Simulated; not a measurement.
# Timings for CH4ClIn: PBE, CCSD(T) and more

CH4ClIn has 7 atoms, and is taken here as neutral and with spin multiplicity 1. A run at the CCSD(T)/def2-TZVPP level (179 basis functions) finished in 19 s, on 2 threads of an Intel Xeon 6975P-C (Granite Rapids). Every run below took under a minute.

Neighbour distances: In–C 2.21 Å, Cl–H 1.31 Å, C–H 1.09 Å. No bond of normal length joins CH3In and HCl, which come within 2.60 Å. Single points, computed with an electronic-structure code. Settings: core potential. Each run used 2 threads of an Intel Xeon 6975P-C (Granite Rapids).

| Method | Basis | Energy (hartree) | Correlation energy (hartree) | HOMO–LUMO gap (eV) | Wall time | Notes |
| --- | --- | --- | --- | --- | --- | --- |
| LDA | def2-TZVPP (179 functions) | −688.67034 | – | – | 0.90 s |  |
| PBE-D4 | def2-TZVPP (179 functions) | −690.63738 | – | – | 1.1 s |  |
| B97M-V | def2-TZVPP (179 functions) | −690.75730 | – | – | 4.4 s |  |
| r²SCAN-D4 | def2-TZVPP (179 functions) | −690.88817 | – | – | 2.0 s |  |
| B3LYP-D4 | def2-TZVPP (179 functions) | −690.97877 | – | – | 1.4 s |  |
| PBE0-D4 | def2-TZVPP (179 functions) | −690.67710 | – | 4.14 | 1.6 s |  |
| ωB97M-V | def2-TZVPP (179 functions) | −690.76709 | – | – | 4.2 s |  |
| PBE-QIDH | def2-TZVPP (179 functions) | −690.37594 | – | – | 3.2 s | 10 frozen orbitals |
| MP2 | def2-QZVPP (329 functions) | −689.83226 | −0.88566 | – | 8.5 s | 10 frozen orbitals |
| RPA@PBE | def2-TZVPP (179 functions) | −689.93866 | −1.04643 | – | 3.2 s | 10 frozen orbitals |
| CCSD(T) | def2-TZVPP (179 functions) | −689.64961 | −0.71905 | – | 19 s | 10 frozen orbitals |

At the same numerical settings on the same kind of machine, PBE-QIDH/def2-TZVPP took about 2.9 times as long as PBE-D4/def2-TZVPP, RPA@PBE/def2-TZVPP about 2.9 times and CCSD(T)/def2-TZVPP about 17 times. No ratio to PBE-D4/def2-TZVPP is drawn for MP2/def2-QZVPP, since the runs differ in settings.

The CCSD(T)/def2-TZVPP run was launched with `dft run in.yaml --threads 2 --pin off --events-out ev --progress --plain --max-ram 4352MiB`.

Each time is the wall time of a single run on a host shared with other jobs, which makes it rough. The program was a development build of December 2026, and later builds may differ in speed. Unless noted, its times include a search for a lower state from other starts. The results hold for the settings shown, and need not be converged.
